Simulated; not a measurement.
# C2H5BrSn at 2 levels of theory: results, times and hardware

C2H5BrSn has 9 atoms, and is taken here as neutral and with spin multiplicity 1. A run at the r²SCAN-D4/def2-SVP level (111 basis functions) finished in 1.6 s, on 2 threads of an Intel Xeon Platinum 8375C (Ice Lake). Every run below took under ten seconds.

Neighbour distances: Sn–Br 2.51 Å, C–C 1.33 Å, Sn–H 1.87 Å, C–H 1.08 Å. No bond of normal length joins C2H4 and SnHBr, which come within 2.87 Å. Single points, run with an electronic-structure code. Hardware for each run: 2 threads of an Intel Xeon Platinum 8375C (Ice Lake).

| Method | Basis | Energy (hartree) | Wall time | Notes |
| --- | --- | --- | --- | --- |
| r²SCAN-D4 | def2-SVP (111 functions) | −2867.33287 | 1.6 s | no search from other starts; core potential |
| HF | STO-3G (60 functions) | −8585.63569 | 0.64 s |  |

No cost ratio is given, since the runs differ in settings.

The r²SCAN-D4/def2-SVP run was launched with `dft run input.yaml --threads 2 --pin off --max-ram 4350MiB --events-out events.jsonl --progress --plain --runs-dir runs`.

Times are wall-clock times, each measured once on a host shared with other jobs, which makes it rough. The times of the program are those of a development build of December 2026. Unless noted, its times include a search for a lower state from other starts. Results belong to these settings; their convergence is not shown here.
